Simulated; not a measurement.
# The cost of calculations on C2H7BSiZn

C2H7BSiZn has 12 atoms, and is taken here as neutral and with spin multiplicity 3, which need not be its ground state. A run at the r²SCAN50/6-31G level (81 basis functions) needed 4.7 s, on 4 threads of an Intel Xeon Platinum 8488C (Sapphire Rapids).

Neighbour distances include: Zn–Si 2.69 Å, Zn–C 1.94 to 1.98 Å, Si–C 1.91 Å, B–Si 1.94 Å. Single points with forces, computed with an electronic-structure code. Settings: unrestricted. Each run used 4 threads of an Intel Xeon Platinum 8488C (Sapphire Rapids).

| Method | Basis | Energy (hartree) | Dipole (D) | Wall time |
| --- | --- | --- | --- | --- |
| LDA | pcseg-2 (278 functions) | −2168.98979 | 1.66 | 4.8 s |
| r²SCAN50 | 6-31G (81 functions) | −2173.36437 | 1.91 | 4.7 s |

No ratio is drawn from the two times, since the runs differ in settings.

The r²SCAN50/6-31G run was launched with `dft run in.yaml --threads 4 --pin off --events-out ev --progress --plain --max-ram 10444MiB`.

Times are wall-clock times, each measured once on a host shared with other jobs, which makes it rough. The program was a development build of December 2026, and later builds may differ in speed. Unless noted, its times include a search for a lower state from other starts. The results hold for the settings shown, and need not be converged.
